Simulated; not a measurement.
# InHSeOCl at 2 levels of theory: results, times and hardware

InHSeOCl (SMILES O=[SeH][In][Cl]) has 5 atoms, and is taken here as neutral and with spin multiplicity 2. A run at the r²SCAN-D4/def2-SVP level (95 basis functions) took 2.5 s, on 2 threads of an Intel Xeon Platinum 8375C (Ice Lake). Every run below took under ten seconds.

Neighbour distances: In–Se 3.09 Å, In–Cl 2.41 Å, Se–O 1.62 Å, Se–H 1.51 Å. Single points, computed with an electronic-structure code. Settings: unrestricted. Each one ran with 2 threads of an Intel Xeon Platinum 8375C (Ice Lake).

| Method | Basis | Energy (hartree) | Wall time | Notes |
| --- | --- | --- | --- | --- |
| r²SCAN-D4 | def2-SVP (95 functions) | −3127.21787 | 2.5 s | no search from other starts; core potential |
| HF | STO-3G (60 functions) | −8585.41262 | 5.7 s |  |

No cost ratio is given, since the runs differ in settings.

The r²SCAN-D4/def2-SVP run was launched with `dft run input.yaml --threads 2 --pin off --max-ram 4350MiB --events-out events.jsonl --progress --plain --runs-dir runs`.

Times are wall-clock times, each measured once on a shared host, where other jobs can slow it. The times of the program are those of a development build of December 2026. Unless noted, its times include a search for a lower state from other starts. Results belong to these settings; their convergence is not shown here.
